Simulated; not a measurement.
# Timings for SiHClF2: PBE, MP2 and more

SiHClF2 has 5 atoms, and is taken here with a charge of −1 and with spin multiplicity 2. A run at the MP2/def2-TZVP level (142 basis functions) finished in 4.5 s, on 1 thread of an Arm Neoverse V1. Every run below took under ten seconds.

Neighbour distances: Si–Cl 2.33 Å, Si–F 1.66 Å, Si–H 1.59 Å. Single points, computed with an electronic-structure code. Settings: def2-TZVP (142 functions); unrestricted. Each run used 1 thread of an Arm Neoverse V1.

| Method | Energy (hartree) | Correlation energy (hartree) | Wall time | Notes |
| --- | --- | --- | --- | --- |
| PBE | −949.74532 | – | 4.8 s |  |
| HF | −948.16609 | – | 3.3 s |  |
| B3LYP | −950.30924 | – | 6.6 s |  |
| MP2 | −948.97399 | −0.80789 | 4.5 s | 12 frozen orbitals |

No ratio to PBE is drawn for B3LYP or MP2, because of searches for a lower state.

The MP2 run was launched with `dft run in.yaml --threads 1 --pin off --max-ram 3480MiB --events-out events.jsonl --progress --plain --runs-dir runs`.

Each time is the wall time of a single run on a shared host, where other jobs can slow it. The times of the program are those of a development build of December 2026. Unless noted, its times include a search for a lower state from other starts. The results hold for the settings shown, and need not be converged.
